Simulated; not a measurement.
# How long does CCSD(T) take for CH3AlOSi?

CH3AlOSi has 7 atoms, and is taken here as neutral and with spin multiplicity 1. A run at the CCSD(T)/def2-TZVPP level (188 basis functions) finished in 36 s, on 2 threads of an Arm Neoverse V1.

Neighbour distances include: Al–Si 2.54 Å, Si–C 1.81 Å, Al–C 1.84 Å, C–O 1.35 Å. Single points, run with an electronic-structure code. Settings: def2-TZVPP (188 functions). Each one ran with 2 threads of an Arm Neoverse V1.

| Method | Energy (hartree) | Correlation energy (hartree) | HOMO–LUMO gap (eV) | Wall time | Notes |
| --- | --- | --- | --- | --- | --- |
| PBE-D4 | −646.63405 | – | – | 2.1 s |  |
| r²SCAN-D4 | −646.92377 | – | – | 4.4 s |  |
| B3LYP-D4 | −647.08915 | – | – | 2.7 s |  |
| PBE0-D4 | −646.67741 | – | 4.84 | 3.0 s |  |
| ωB97M-V | −646.96203 | – | – | 11 s |  |
| CCSD(T) | −645.93467 | −0.64284 | – | 36 s | 12 frozen orbitals |

On like hardware and at like settings, r²SCAN-D4 took about 2.1 times as long as PBE-D4, ωB97M-V about 5.1 times and CCSD(T) about 17 times.

The CCSD(T) run was launched with `dft run in.yaml --threads 2 --pin off --events-out ev --progress --plain --max-ram 4352MiB`.

Times are wall-clock times, each measured once on a host shared with other jobs, which makes it rough. The program was a development build of December 2026, and later builds may differ in speed. Unless noted, its times include a search for a lower state from other starts. The results hold for the settings shown, and need not be converged.
